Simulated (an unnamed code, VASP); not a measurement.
# How long does r²SCAN take for RhAsBr6?

The system is a crystal of composition RhAsBr6. A relaxation of cell and atoms at the r²SCAN+rVV10 level (8 atoms, 6×6×4 k mesh) took 82 min in VASP, with 1 MPI rank on an AMD EPYC (Zen 5).

Starting cell: 8 atoms, space group P4/mmm, edges of 4.999, 4.999 and 6.883 Å, angles of 90°, 21.50 Å³ per atom. Relaxation of cell and atoms, computed with VASP 6.6.1. Settings: plane waves to 550 eV with PAW (As, Br, Rh_pv); a 6×6×4 k mesh; no spin polarisation. r²SCAN+rVV10 took 82 min with 1 MPI rank on an AMD EPYC (Zen 5). Result: relaxed volume 22.53 Å³/atom, no gap.

The time of r²SCAN+rVV10 includes a first relaxation with PBE, which took 15 min.

Starting cell: 8 atoms, space group P4/mmm, edges of 5.024, 5.024 and 9.907 Å, angles of 90°, 31.25 Å³ per atom. Relaxation of cell and atoms, run with the unnamed code. Settings: plane waves to 420 eV with PAW; a 4×4×2 k mesh; no spin polarisation; PBEsol. Result: relaxed volume 21.50 Å³/atom, no gap.

Each step of the r²SCAN+rVV10 run was launched with `mpirun -np 1 vasp_std > vasp.out`.

Times are wall-clock times, each measured once on a host shared with other jobs, which makes it rough. The results hold for the settings shown, and need not be converged.
